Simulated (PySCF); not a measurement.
# What ωB97X-D and PBE0 cost for C5H14P2

C5H14P2 (SMILES CP(P)C(C)(C)C) has 21 atoms, and is taken here as neutral and with spin multiplicity 1. An NMR calculation at the PBE0/pcSseg-1 level (203 basis functions) finished in 61 s in PySCF, on 1 thread of an Intel Xeon Platinum 8488C (Sapphire Rapids). Every run below took under five minutes.

Neighbour distances include: P–P 2.24 Å, C–P 1.86 to 1.90 Å, C–C 1.52 to 1.53 Å, P–H 1.43 Å. NMR calculations, computed with PySCF 2.14.0 (with in-house routines). Settings: pcSseg-1 (203 functions); density fitting. Each one ran with 1 thread of an Intel Xeon Platinum 8488C (Sapphire Rapids).

| Method | Mean C shielding (ppm) | Mean H shielding (ppm) | HOMO–LUMO gap (eV) | Wall time | Notes |
| --- | --- | --- | --- | --- | --- |
| PBE0 | 160.0 | 30.04 | 6.46 | 61 s | continuum solvent, cyclohexane |
| ωB97X-D | 160.2 | 30.21 | 9.91 | 58 s |  |

No cost ratio is given, since the runs differ in settings.

Times are wall-clock times, each measured once on a shared host, where other jobs can slow it. Results belong to these settings; their convergence is not shown here.
